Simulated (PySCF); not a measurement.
# What PBE and BHandHLYP cost for CH3FLi

CH3FLi has 6 atoms, and is taken here with a charge of +1 and with spin multiplicity 1. A run at the BHandHLYP/def2-TZVP level (94 basis functions) finished in 1.8 s in PySCF, on 1 thread of an Arm Neoverse N1. Every run below took under ten seconds.

Neighbour distances: C–F 1.43 Å, Li–F 1.72 Å, C–H 1.10 Å. Single points, run with PySCF 2.14.0 (with in-house routines). Settings: def2-TZVP (94 functions); density fitting. Each one ran with 1 thread of an Arm Neoverse N1.

| Method | Energy (hartree) | HOMO–LUMO gap (eV) | Wall time |
| --- | --- | --- | --- |
| OPBE | −147.05005 | 7.49 | 3.2 s |
| PBE-D3(BJ) | −146.95090 | 7.81 | 3.4 s |
| r²SCAN-D3(BJ) | −147.05679 | 9.21 | 5.3 s |
| BHandHLYP | −147.06893 | 12.05 | 1.8 s |
| CAM-B3LYP-D3(BJ) | −147.07232 | 12.06 | 2.2 s |
| LC-ωPBE | −147.03730 | 14.34 | 3.5 s |

On like hardware and at like settings, LC-ωPBE took about as long as PBE-D3(BJ). No ratio to PBE-D3(BJ) is drawn for r²SCAN-D3(BJ), BHandHLYP or CAM-B3LYP-D3(BJ), because of different settings or a very short run.

Each time is the wall time of a single run on a host shared with other jobs, which makes it rough. The results hold for the settings shown, and need not be converged.
